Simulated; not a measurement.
# Ba7Zr8SiO24: results and run times by method

The system is a supercell of composition Ba7Zr8SiO24 with a charge of +2 per cell. A run at the HSE06 level (40 atoms, 1×1×1 shifted k mesh) finished in 1.7 min, on 7 threads of an Arm Neoverse V2. Every run below took under five minutes.

Starting cell: 40 atoms, edges of 8.362 Å, angles of 90°, 14.62 Å³ per atom. Relaxation of the atoms, computed with an electronic-structure code. Further output: populations. Settings: plane waves to 420 eV with PAW; a 1×1×1 shifted k mesh; no spin polarisation; symmetry off. PBEsol took 96 s on 7 threads of an Arm Neoverse V2. Result: gap 3.72 eV.

Cell: 40 atoms, edges of 8.362 Å, angles of 90°, 14.62 Å³ per atom. Its atoms' positions may differ from those above. Single point with forces, populations and analysis of states, computed with an electronic-structure code. Settings: plane waves to 420 eV with PAW; a 1×1×1 shifted k mesh; no spin polarisation; symmetry off. HSE06 took 1.7 min on 7 threads of an Arm Neoverse V2. Result: gap 5.29 eV, largest force 0.485 eV/Å.

The HSE06 run was launched with `dft run in.yaml --threads 7 --pin off --max-ram 13300MiB --runs-dir r --events-out ev --progress --plain`.

Times are wall-clock times, each measured once on a shared host, where other jobs can slow it. The times of the program are those of a development build of December 2026. Gaps lie between the cell's highest filled and lowest empty level on the k mesh. The 1×1×1 mesh is coarse, and a denser one would cost more. The results hold for the settings shown, and need not be converged.
